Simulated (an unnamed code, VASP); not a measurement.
# How long does r²SCAN take for Mg3As4Te?

The system is a crystal of composition Mg3As4Te. A relaxation of cell and atoms at the r²SCAN+rVV10 level (8 atoms, 6×6×6 k mesh) needed 73 min in VASP, with 1 MPI rank on an Intel Xeon Platinum 8488C (Sapphire Rapids).

Starting cell: 8 atoms, space group I-43m, edges of 5.971 Å, angles of 109.5°, 20.48 Å³ per atom. Relaxation of cell and atoms, computed with VASP 6.6.1. Settings: plane waves to 660 eV with PAW (As, Mg, Te); a 6×6×6 k mesh; no spin polarisation. r²SCAN+rVV10 took 73 min with 1 MPI rank on an Intel Xeon Platinum 8488C (Sapphire Rapids). Result: relaxed volume 21.53 Å³/atom, no gap.

The time of r²SCAN+rVV10 includes a first relaxation with PBE, which took 4.3 min.

Starting cell: 8 atoms, space group I-43m, edges of 6.285 Å, angles of 109.5°, 23.89 Å³ per atom. Relaxation of cell and atoms, computed with the unnamed code. Further output: fields on a grid. Settings: plane waves to 420 eV with PAW; a 4×4×4 k mesh; no spin polarisation; PBEsol. Result: relaxed volume 20.48 Å³/atom, no gap.

Each step of the r²SCAN+rVV10 run was launched with `mpirun -np 1 vasp_std > vasp.out`.

Times are wall-clock times, each measured once on a host shared with other jobs, which makes it rough. The unnamed code was a development build of December 2026. The results hold for the settings shown, and need not be converged.
